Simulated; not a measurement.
# C6H3Cl3: results and run times by method

C6H3Cl3 (SMILES ClC=C1C=C(Cl)C1=CCl) has 12 atoms, and is taken here as neutral and with spin multiplicity 1. A run at the CCSD(T)/def2-SVP level (153 basis functions) took 39 s, on 4 threads of an Arm Neoverse V1. Every run below took under a minute.

Neighbour distances: C–Cl 1.71 to 1.74 Å, C–C 1.34 to 1.51 Å, C–H 1.09 Å. Single points, run with an electronic-structure code. Each one ran with 4 threads of an Arm Neoverse V1.
- MP2 (def2-TZVPP, 354 functions; 21 frozen orbitals): 15 s; energy −1608.95573 hartree, correlation energy −1.49476 hartree
- CCSD(T) (def2-SVP, 153 functions; 21 frozen orbitals): 39 s; energy −1608.01219 hartree, correlation energy −1.28336 hartree

No ratio is drawn from the two times, since the runs differ in settings.

Another geometry was used too. Neighbour distances: C–Cl 1.69 to 1.72 Å, C–C 1.32 to 1.49 Å, C–H 1.07 to 1.08 Å. Single point, computed with an electronic-structure code. Settings: def2-SVP (153 functions); no search from other starts. r²SCAN-D4 took 2.4 s on 4 threads of an Arm Neoverse V1. Result: energy −1610.12569 hartree.

The CCSD(T)/def2-SVP run was launched with `dft run input.yaml --threads 4 --pin off --max-ram 7830MiB --events-out events.jsonl --progress --plain --runs-dir runs`.

Times are wall-clock times, each measured once on a host shared with other jobs, which makes it rough. The program was a development build of December 2026, and later builds may differ in speed. Unless noted, its times include a search for a lower state from other starts. The results hold for the settings shown, and need not be converged.
